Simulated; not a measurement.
# How long does B3LYP take for C2H6ClSi?

C2H6ClSi (SMILES C[Si](C)Cl) has 10 atoms, and is taken here as neutral and with spin multiplicity 4, which need not be its ground state. A run at the B3LYP/6-31G* level (80 basis functions) finished in 17 s, on 1 thread of an Arm Neoverse V2. Every run below took under a minute.

Neighbour distances: Si–Cl 2.07 Å, Si–C 1.87 Å, C–H 1.09 Å. Single points, run with an electronic-structure code. Settings: unrestricted. Each one ran with 1 thread of an Arm Neoverse V2.

| Method | Basis | Energy (hartree) | Wall time |
| --- | --- | --- | --- |
| HF | 3-21G (56 functions) | −823.23619 | 3.0 s |
| B3LYP | 6-31G* (80 functions) | −829.26324 | 17 s |

No ratio is drawn from the two times, since the runs differ in settings.

The B3LYP/6-31G* run was launched with `dft run in.yaml --threads 1 --pin off --max-ram 2610MiB --events-out events.jsonl --progress --plain --runs-dir runs`.

Times are wall-clock times, each measured once on a host shared with other jobs, which makes it rough. The program was a development build of December 2026, and later builds may differ in speed. Unless noted, its times include a search for a lower state from other starts. The results hold for the settings shown, and need not be converged.
